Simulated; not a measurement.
# NaTiPt2 at 2 levels of theory: results, times and hardware

The system is a crystal of composition NaTiPt2. A run at the r²SCAN level (4 atoms, 16×16×6 k mesh) finished in 74 s, on 1 thread of an Intel Xeon 6975P-C (Granite Rapids). Every run below took under five minutes.

Cell: 4 atoms, space group P4/mmm, edges of 3.052, 3.052 and 7.689 Å, angles of 90°, 17.91 Å³ per atom. Single points with forces, stress, bands on a path, DOS, Bader charges and populations, computed with an electronic-structure code. Settings: a 16×16×6 k mesh; no spin polarisation. Hardware for each run: 1 thread of an Intel Xeon 6975P-C (Granite Rapids).
- PBE (plane waves to 420 eV with PAW; also fields on a grid): 45 s; no gap, pressure 0.0 GPa, largest force 0.003 eV/Å
- r²SCAN (plane waves to 500 eV with PAW): 74 s; no gap, pressure −2.9 GPa, largest force 0.263 eV/Å

No cost ratio is given, since the runs differ in settings.

The r²SCAN run was launched with `dft run input.yaml --threads 1 --pin off --max-ram 3072MiB --backend cpu --events-out ev --progress --plain --runs-dir out`.

Times are wall-clock times, each measured once on a host shared with other jobs, which makes it rough. The program was a development build of December 2026, and later builds may differ in speed. The results hold for the settings shown, and need not be converged.
